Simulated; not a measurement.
# Timings for Ga32N31: PBEsol and HSE06

The system is a supercell of composition Ga32N31 with a charge of +2 per cell. A run at the HSE06 level (63 atoms, 1×1×1 shifted k mesh) finished in 43 s, on one NVIDIA GB300 GPU and 8 threads of an Arm Neoverse V2.

Cell: 63 atoms, edges of 8.996 Å, angles of 90°, 11.56 Å³ per atom. Single point with forces, populations and analysis of states, run with an electronic-structure code. Settings: plane waves to 420 eV with PAW; a 1×1×1 shifted k mesh; spin-polarised; symmetry off. HSE06 took 43 s on one NVIDIA GB300 GPU and 8 threads of an Arm Neoverse V2. Result: gap 1.30 eV, largest force 0.232 eV/Å, net moment 1.00 μB.

Starting cell: 63 atoms, edges of 8.996 Å, angles of 90°, 11.56 Å³ per atom. Its atoms' positions may differ from those above. Relaxation of the atoms, run with an electronic-structure code. Further output: populations. Settings: plane waves to 420 eV with PAW; a 1×1×1 shifted k mesh; spin-polarised; symmetry off. PBEsol took 9.3 s on one NVIDIA GB300 GPU and 8 threads of an Arm Neoverse V2. Result: gap 0.51 eV, net moment 1.00 μB.

The HSE06 run was launched with `dft run in.yaml --threads 8 --pin off --max-ram 118750MiB --runs-dir r --events-out ev --progress --plain --backend cuda --devices 0,`.

Each time is the wall time of a single run on a host shared with other jobs, which makes it rough. Other jobs may have used the GPU too. The times of the program are those of a development build of December 2026. With spin, its times can include a search for a lower state. Gaps lie between the cell's highest filled and lowest empty level on the k mesh. The 1×1×1 mesh is coarse, and a denser one would cost more. Results belong to these settings; their convergence is not shown here.
